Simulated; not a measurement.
# GaBSiH3OF at 2 levels of theory: results, times and hardware

GaBSiH3OF has 8 atoms, and is taken here as neutral and with spin multiplicity 1. A run at the r²SCAN-D4/def2-SVP level (107 basis functions) needed 1.2 s, on 2 threads of an Intel Xeon 6975P-C (Granite Rapids). Every run below took under ten seconds.

Neighbour distances include: Ga–Si 2.66 Å, Ga–F 1.91 Å, B–O 1.19 Å, Si–H 1.50 Å. No bond of normal length joins BHO and GaSiH2F, which come within 2.48 Å. Single points, computed with an electronic-structure code. Each run used 2 threads of an Intel Xeon 6975P-C (Granite Rapids).

| Method | Basis | Energy (hartree) | HOMO–LUMO gap (eV) | Wall time | Notes |
| --- | --- | --- | --- | --- | --- |
| r²SCAN-D4 | def2-SVP (107 functions) | −2415.44966 | 2.00 | 1.2 s | no search from other starts |
| HF | STO-3G (45 functions) | −2384.36448 | – | 0.64 s |  |

No cost ratio is given, since the runs differ in settings.

The r²SCAN-D4/def2-SVP run was launched with `dft run input.yaml --threads 2 --pin off --max-ram 4350MiB --events-out events.jsonl --progress --plain --runs-dir runs`.

Each time is the wall time of a single run on a host shared with other jobs, which makes it rough. The program was a development build of December 2026, and later builds may differ in speed. Unless noted, its times include a search for a lower state from other starts. Results belong to these settings; their convergence is not shown here.
